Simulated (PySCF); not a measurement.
# The cost of calculations on C7H11N

C7H11N (SMILES C=NC1CCC2CC21) has 19 atoms, and is taken here as neutral and with spin multiplicity 1. An NMR calculation at the PBE0/pcSseg-1 level (191 basis functions) needed 1.9 min in PySCF, on 1 thread of an Intel Xeon at 2.5 GHz. Every run below took under five minutes.

Neighbour distances: C–N 1.25 to 1.43 Å, C–C 1.50 to 1.54 Å, C–H 1.08 to 1.11 Å. NMR calculation, run with PySCF 2.14.0 (with in-house routines). Settings: ANO-RCC-VDZP (167 functions); density fitting. mPW1PW91 took 79 s on 1 thread of an Arm Neoverse N1. Result: mean C shielding 141.2 ppm, mean H shielding 29.05 ppm, HOMO–LUMO gap 7.16 eV.

Another geometry was used too. Neighbour distances: C–N 1.24 to 1.40 Å, C–C 1.45 to 1.60 Å, C–H 1.05 to 1.12 Å. The geometry need not be a minimum. NMR calculation, computed with PySCF 2.14.0 (with in-house routines). Settings: pcSseg-1 (191 functions); density fitting. PBE0 took 1.9 min on 1 thread of an Intel Xeon at 2.5 GHz. Result: mean C shielding 132.9 ppm, mean H shielding 28.97 ppm, HOMO–LUMO gap 6.92 eV.

Each time is the wall time of a single run on a host shared with other jobs, which makes it rough. Results belong to these settings; their convergence is not shown here.
